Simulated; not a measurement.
# Timings for CH5AlSiZn: HF and r²SCAN

CH5AlSiZn has 9 atoms, and is taken here as neutral and with spin multiplicity 1. A run at the r²SCAN-D4/def2-SVP level (106 basis functions) needed 2.5 s, on 2 threads of an Intel Xeon Platinum 8259CL (Cascade Lake). Every run below took under ten seconds.

Neighbour distances include: Zn–Al 2.51 Å, Si–C 1.77 Å, Al–C 1.96 Å, Si–H 1.46 to 1.47 Å. Single points, computed with an electronic-structure code. Each run used 2 threads of an Intel Xeon Platinum 8259CL (Cascade Lake).

| Method | Basis | Energy (hartree) | HOMO–LUMO gap (eV) | Wall time | Notes |
| --- | --- | --- | --- | --- | --- |
| r²SCAN-D4 | def2-SVP (106 functions) | −2351.79635 | 2.88 | 2.5 s | no search from other starts |
| HF | STO-3G (46 functions) | −2322.03540 | – | 1.6 s |  |

No ratio is drawn from the two times, since the runs differ in settings.

The r²SCAN-D4/def2-SVP run was launched with `dft run input.yaml --threads 2 --pin off --max-ram 4350MiB --events-out events.jsonl --progress --plain --runs-dir runs`.

Each time is the wall time of a single run on a shared host, where other jobs can slow it. The times of the program are those of a development build of December 2026. Unless noted, its times include a search for a lower state from other starts. The results hold for the settings shown, and need not be converged.
